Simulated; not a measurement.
# What PBE and HSE06 cost for B63N63Se

The system is a supercell of composition B63N63Se with a charge of −2 per cell. A run at the HSE06 level (127 atoms, 1×1×1 shifted k mesh) finished in 18 s, on one NVIDIA H100 GPU and 4 threads of an AMD EPYC 7R13 (Zen 3), building on an earlier run. Every run below took under a minute.

Cell: 127 atoms, edges of 9.953, 9.953 and 12.991 Å, angles of 90°, 90° and 120°, 8.78 Å³ per atom. Single points with forces, computed with an electronic-structure code. Settings: no spin polarisation. Each run used one NVIDIA H100 GPU and 4 threads of an AMD EPYC 7R13 (Zen 3).

| Method | Basis | k mesh | Gap (eV) | Largest force (eV/Å) | Wall time | Notes |
| --- | --- | --- | --- | --- | --- | --- |
| PBE | PAW (an earlier set), 420 eV | 2×2×2 shifted | 1.37 | 0.147 | 8.3 s | started from an earlier run; also populations and analysis of states |
| r²SCAN | PAW (an earlier set), 500 eV | 1×1×1 shifted | 1.94 | 0.389 | 2.7 s |  |
| HSE06 | PAW (an earlier set), 420 eV | 1×1×1 shifted | 2.64 | 0.468 | 18 s | started from an earlier run; also populations and analysis of states |

No ratio to PBE is drawn for r²SCAN or HSE06, since the runs differ in settings.

Each time is the wall time of a single run on a host shared with other jobs, which makes it rough. Other jobs may have used the GPU too. The program was a development build of December 2026, and later builds may differ in speed. Gaps lie between the cell's highest filled and lowest empty level on the k mesh. The 1×1×1 mesh is coarse, and a denser one would cost more. Results belong to these settings; their convergence is not shown here.
